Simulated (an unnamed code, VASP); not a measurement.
# Mg64O65: results and run times by method

The system is a supercell of composition Mg64O65 with a charge of −2 per cell. A run at the HSE06 level (129 atoms, 1×1×1 k mesh) needed 27 s in the unnamed code, on one NVIDIA H100 GPU and 4 threads of an AMD EPYC 7R13 (Zen 3), building on an earlier run.

Cell: 129 atoms, edges of 12.033 Å, angles of 60°, 9.55 Å³ per atom. Single points with forces, run with the unnamed code. Settings: a 1×1×1 k mesh; no spin polarisation. Each run used one NVIDIA H100 GPU and 4 threads of an AMD EPYC 7R13 (Zen 3).

| Method | Basis | Gap (eV) | Largest force (eV/Å) | Wall time | Notes |
| --- | --- | --- | --- | --- | --- |
| PBE | PAW (an earlier set), 420 eV | 2.16 | 0.012 | 4.6 s | started from an earlier run |
| r²SCAN | PAW (an earlier set), 500 eV | 2.88 | 0.123 | 3.8 s |  |
| HSE06 | PAW (an earlier set), 420 eV | 3.82 | 0.137 | 27 s | started from an earlier run; also populations and analysis of states |

No ratio to PBE is drawn for r²SCAN or HSE06, since the runs differ in settings. The gap is 1.66 eV wider with HSE06 than with PBE.

Cell: 129 atoms, edges of 12.033 Å, angles of 60°, 9.55 Å³ per atom. Its atoms' positions may differ from those above. Single points with forces and stress, run with VASP 6.6.1. Settings: plane waves to 520 eV with PAW (Mg, O); no spin polarisation.

| Method | k mesh | Largest force (eV/Å) | Hardware | Notes |
| --- | --- | --- | --- | --- |
| PBE | 1×1×1 shifted | 0.016 | 1 MPI rank, Intel Xeon Platinum 8259CL (Cascade Lake) | symmetry off; also fields on a grid |
| r²SCAN | 1×1×1 | 0.148 | 1 × NVIDIA H100 + 1 MPI rank, AMD EPYC 7R13 (Zen 3) |  |
| HSE06 | 1×1×1 | 0.142 | 1 × NVIDIA H100 + 1 MPI rank, AMD EPYC 7R13 (Zen 3) | PRECFOCK = Fast; also fields on a grid |

Each step of the HSE06 (VASP) run was launched with `mpirun -np 1 vasp_gam > vasp.out`.

Times are wall-clock times, each measured once on a host shared with other jobs, which makes it rough. Other jobs may have used the GPU too. The unnamed code was a development build of December 2026, and later builds may differ in speed. Gaps lie between the cell's highest filled and lowest empty level on the k mesh. The results hold for the settings shown, and need not be converged.
